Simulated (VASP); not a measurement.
# Lu3Hf at 2 levels of theory: results, times and hardware

The system is a crystal of composition Lu3Hf. A relaxation of cell and atoms at the r²SCAN level (4 atoms, 4×4×4 k mesh) took 22 min in VASP, with 1 MPI rank on an Intel Xeon.

Starting cell: 4 atoms, space group Pm-3m, edges of 4.780 Å, angles of 90°, 27.30 Å³ per atom. Relaxation of cell and atoms, computed with VASP 6.6.1. Settings: plane waves to 660 eV with PAW (Hf_pv, Lu); a 4×4×4 k mesh; no spin polarisation. r²SCAN took 22 min with 1 MPI rank on an Intel Xeon. Result: relaxed volume 26.85 Å³/atom, no gap.

The time of r²SCAN includes a first relaxation with PBE, which took 3.5 min.

Starting cell: 4 atoms, space group Pm-3m, edges of 4.793 Å, angles of 90°, 27.52 Å³ per atom. Relaxation of cell and atoms, run with VASP 6.6.1. Settings: plane waves to 600 eV with PAW (Hf_pv, Lu); a 5×5×5 k mesh; no spin polarisation. LDA took 3.7 min with 1 MPI rank on an AMD EPYC (Zen 5). Result: relaxed volume 24.04 Å³/atom, no gap.

Each step of the r²SCAN run was launched with `mpirun -np 1 vasp_std > vasp.out`.

Each time is the wall time of a single run on a host shared with other jobs, which makes it rough. Results belong to these settings; their convergence is not shown here.
